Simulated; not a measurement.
# How long does CCSD(T) take for C2H5GeNa?

C2H5GeNa has 9 atoms, and is taken here as neutral and with spin multiplicity 1. A run at the CCSD(T)/def2-SVP level (100 basis functions) needed 17 s, on 2 threads of an Intel Xeon at 2.5 GHz (Skylake/Cascade Lake). Every run below took under a minute.

Neighbour distances: Na–Ge 2.86 Å, Ge–C 1.87 to 2.09 Å, Na–C 2.44 to 2.63 Å, C–H 1.10 to 1.11 Å. Single points, computed with an electronic-structure code. Each one ran with 2 threads of an Intel Xeon at 2.5 GHz (Skylake/Cascade Lake).

| Method | Basis | Energy (hartree) | Correlation energy (hartree) | HOMO–LUMO gap (eV) | Dipole (D) | Wall time | Notes |
| --- | --- | --- | --- | --- | --- | --- | --- |
| PBE0 | def2-TZVPD (208 functions) | −2318.04955 | – | 3.60 | 7.12 | 15 s | also forces |
| MP2 | def2-TZVPP (212 functions) | −2316.63180 | −0.78410 | – | – | 13 s | 12 frozen orbitals |
| CCSD(T) | def2-SVP (100 functions) | −2316.01114 | −0.57447 | – | – | 17 s | 12 frozen orbitals |

No ratio to PBE0/def2-TZVPD is drawn for MP2/def2-TZVPP or CCSD(T)/def2-SVP, since the runs differ in settings.

The CCSD(T)/def2-SVP run was launched with `dft run input.yaml --threads 2 --pin off --max-ram 4350MiB --events-out events.jsonl --progress --plain --runs-dir runs`.

Times are wall-clock times, each measured once on a shared host, where other jobs can slow it. The times of the program are those of a development build of December 2026. Unless noted, its times include a search for a lower state from other starts. The results hold for the settings shown, and need not be converged.
